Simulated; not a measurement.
# What PBE and r²SCAN cost for MgGa63As63

The system is a supercell of composition MgGa63As63 with a charge of +2 per cell. A run at the r²SCAN level (127 atoms, 2×2×2 shifted k mesh) needed 60 s, on one NVIDIA H100 GPU and 4 threads of an AMD EPYC 7R13 (Zen 3). Every run below took under five minutes.

Cell: 127 atoms, edges of 16.023 Å, angles of 60°, 22.90 Å³ per atom. Single points with forces, computed with an electronic-structure code. Settings: spin-polarised; total moment held. Each run used one NVIDIA H100 GPU and 4 threads of an AMD EPYC 7R13 (Zen 3).

| Method | Basis | k mesh | Gap (eV) | Largest force (eV/Å) | Net moment (μB) | Wall time | Notes |
| --- | --- | --- | --- | --- | --- | --- | --- |
| PBE | PAW (an earlier set), 420 eV | 1×1×1 | none | 0.067 | 2.00 | 6.5 s | started from an earlier run |
| r²SCAN | PAW (an earlier set), 500 eV | 2×2×2 shifted | none | 0.176 | 2.00 | 60 s |  |

No ratio is drawn from the two times, since the runs differ in settings.

Each time is the wall time of a single run on a shared host, where other jobs can slow it. Other jobs may have used the GPU too. The program was a development build of December 2026, and later builds may differ in speed. With spin, its times can include a search for a lower state. The 1×1×1 mesh is coarse, and a denser one would cost more. Results belong to these settings; their convergence is not shown here.
